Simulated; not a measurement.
# How long does CCSDT(Q) take for CHAlP?

CHAlP has 4 atoms, and is taken here with a charge of +1 and with spin multiplicity 1. A run at the CCSDT(Q)/cc-pVDZ level (55 basis functions) finished in 14 s, on 1 thread of an Arm Neoverse V2. Every run below took under a minute.

Neighbour distances: C–P 1.57 Å, Al–C 1.81 Å, Al–H 1.56 Å. Single points, run with an electronic-structure code. Each run used 1 thread of an Arm Neoverse V2.

| Method | Basis | Energy (hartree) | Correlation energy (hartree) | Wall time | Notes |
| --- | --- | --- | --- | --- | --- |
| PBE | cc-pVDZ (55 functions) | −621.79831 | – | 1.6 s | unrestricted |
| r²SCAN | cc-pVDZ (55 functions) | −622.06243 | – | 4.7 s | unrestricted; also forces |
| HF | cc-pVDZ (55 functions) | −620.79658 | – | 1.5 s | unrestricted |
| B3LYP | cc-pVDZ (55 functions) | −622.18257 | – | 2.0 s | unrestricted |
| HSE06 | cc-pVDZ (55 functions) | −621.83240 | – | 2.5 s | unrestricted |
| ωB97X-V | cc-pVDZ (55 functions) | −622.02907 | – | 8.0 s | unrestricted |
| B2PLYP | cc-pVDZ (55 functions) | −621.86415 | – | 5.5 s | 11 frozen orbitals; unrestricted |
| MP2 | 6-31G* (55 functions) | −621.03230 | −0.27343 | 0.21 s | 11 frozen orbitals; unrestricted; no search from other starts; density fitting |
| RPA@PBE | cc-pVDZ (55 functions) | −621.23963 | −0.47206 | 2.8 s | 11 frozen orbitals; unrestricted |
| MRCISD+Q(8,8) | cc-pVDZ (55 functions) | −621.11201 | – | 13 s | frozen core |
| CCSD(T) | cc-pVDZ (55 functions) | −621.11208 | −0.31972 | 2.0 s | 11 frozen orbitals; also forces |
| CCSD(T) | aug-cc-pVDZ (86 functions) | −621.12455 | −0.33004 | 2.2 s | 11 frozen orbitals |
| CCSDT(Q) | cc-pVDZ (55 functions) | −621.11460 | −0.32223 | 14 s | 11 frozen orbitals |

At the same numerical settings on the same kind of machine, CCSDT(Q)/cc-pVDZ took about 1.1 times as long as MRCISD+Q(8,8)/cc-pVDZ. No ratio to MRCISD+Q(8,8)/cc-pVDZ is drawn for CCSD(T)/cc-pVDZ or CCSD(T)/aug-cc-pVDZ, since the runs differ in settings. ⟨S²⟩ of the unrestricted determinant reaches 0.51, against 0.00 for a pure spin state. CCSDT(Q)/cc-pVDZ lies 2.52 millihartree below CCSD(T)/cc-pVDZ.

The CCSDT(Q)/cc-pVDZ run was launched with `dft run in.yaml --threads 1 --pin off --events-out ev --progress --plain --max-ram 2393MiB`.

Each time is the wall time of a single run on a shared host, where other jobs can slow it. The program was a development build of December 2026, and later builds may differ in speed. Unless noted, its times include a search for a lower state from other starts. Results belong to these settings; their convergence is not shown here.
